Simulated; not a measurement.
What PBE and RPA@PBE cost for Ta2N2

Ta2N2 has 4 atoms, and is taken here as neutral and with spin multiplicity 3, which need not be its ground state. A run at the RPA@PBE/def2-TZVP level (142 basis functions) finished in 6.0 s, on 4 threads of an Arm Neoverse V2, building on an earlier run. Every run below took under a minute.

Neighbour distances: Ta–Ta 2.73 Å, Ta–N 1.83 to 1.93 Å. Single points, computed with an electronic-structure code. Settings: def2-TZVP (142 functions); unrestricted; no search from other starts; core potential; started from an earlier run. Each run used 4 threads of an Arm Neoverse V2.

Method     Energy (hartree)  Correlation energy (hartree)  Wall time  Notes
LDA        −222.48247        –                             1.5 s
PBE-D4     −223.50966        –                             3.3 s
r²SCAN-D4  −223.54695        –                             16 s
B3LYP-D4   −223.57900        –                             10 s
HSE06-D4   −223.38385        –                             8.0 s
PBE0-D4    −223.38925        –                             9.0 s
RPA@PBE    −223.11601        −1.56984                      6.0 s      2 frozen orbitals

No ratio to PBE-D4 is drawn for the higher levels, because of a start from an earlier run. ⟨S²⟩ of the unrestricted determinant reaches 2.51, against 2.00 for a pure spin state.

The RPA@PBE run was launched with:
    dft run in.yaml --threads 4 --pin off --events-out ev --progress --plain --max-ram 3916MiB

Times are wall-clock times, each measured once on a shared host, where other jobs can slow it. The program was a development build of December 2026, and later builds may differ in speed. Results belong to these settings; their convergence is not shown here.
